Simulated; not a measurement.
# C8H5F3: results and run times by method

C8H5F3 (SMILES FC(F)(F)[C]c1ccccc1) has 16 atoms, and is taken here as neutral and with spin multiplicity 3, which need not be its ground state. A run at the B2PLYP/def2-TZVPP level needed 25 s, on 8 threads of an Arm Neoverse V2. Every run below took under a minute.

Neighbour distances: C–F 1.34 to 1.35 Å, C–C 1.38 to 1.46 Å, C–H 1.08 Å. Single points, computed with an electronic-structure code. Settings: def2-TZVPP; unrestricted. Hardware for each run: 8 threads of an Arm Neoverse V2.

| Method | Energy (hartree) | Wall time | Notes |
| --- | --- | --- | --- |
| LDA | −602.81343 | 3.5 s |  |
| PBE-D4 | −606.86924 | 6.3 s |  |
| r²SCAN-D4 | −607.24276 | 15 s |  |
| B3LYP-D4 | −607.55412 | 14 s |  |
| PBE0-D4 | −606.89184 | 14 s |  |
| ωB97M-V | −607.34017 | 33 s |  |
| B2PLYP | −607.09328 | 25 s | 11 frozen orbitals |

No ratio to PBE-D4 is drawn for the higher levels, because of searches for a lower state.

The B2PLYP run was launched with `dft run input.yaml --threads 8 --pin off --max-ram 22528MiB --backend cpu --events-out ev --progress --plain --runs-dir out`.

Times are wall-clock times, each measured once on a host shared with other jobs, which makes it rough. The times of the program are those of a development build of December 2026. Unless noted, its times include a search for a lower state from other starts. The results hold for the settings shown, and need not be converged.
